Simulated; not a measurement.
# How long does RPA@PBE take for CoNH3?

CoNH3 has 5 atoms, and is taken here as neutral and with spin multiplicity 2. A run at the RPA@PBE/def2-SVP level (60 basis functions) needed 42 s, on 1 thread of an AMD EPYC 7R13 (Zen 3). Every run below took under five minutes.

Neighbour distances: Co–N 2.02 Å, N–H 1.02 Å. Single points, computed with an electronic-structure code. Settings: def2-SVP (60 functions); unrestricted. Hardware for each run: 1 thread of an AMD EPYC 7R13 (Zen 3).

| Method | Energy (hartree) | Correlation energy (hartree) | Wall time | Notes |
| --- | --- | --- | --- | --- |
| PBE | −1438.71636 | – | 35 s |  |
| r²SCAN | −1438.98055 | – | 88 s |  |
| HF | −1437.28430 | – | 18 s |  |
| B3LYP | −1439.07583 | – | 45 s |  |
| PBE0 | −1438.73217 | – | 30 s |  |
| ωB97M-V | −1438.91988 | – | 4.8 min |  |
| B2PLYP | −1438.65406 | – | 85 s | 10 frozen orbitals |
| RPA@PBE | −1437.87047 | −0.64508 | 42 s | 10 frozen orbitals |

No ratio to PBE is drawn for the higher levels, because of searches for a lower state. ⟨S²⟩ of the unrestricted determinant reaches 1.77, against 0.75 for a pure spin state.

The RPA@PBE run was launched with `dft run in.yaml --threads 1 --pin off --events-out ev --progress --plain --max-ram 2816MiB --backend cpu`.

Each time is the wall time of a single run on a shared host, where other jobs can slow it. The program was a development build of December 2026, and later builds may differ in speed. Unless noted, its times include a search for a lower state from other starts. The results hold for the settings shown, and need not be converged.
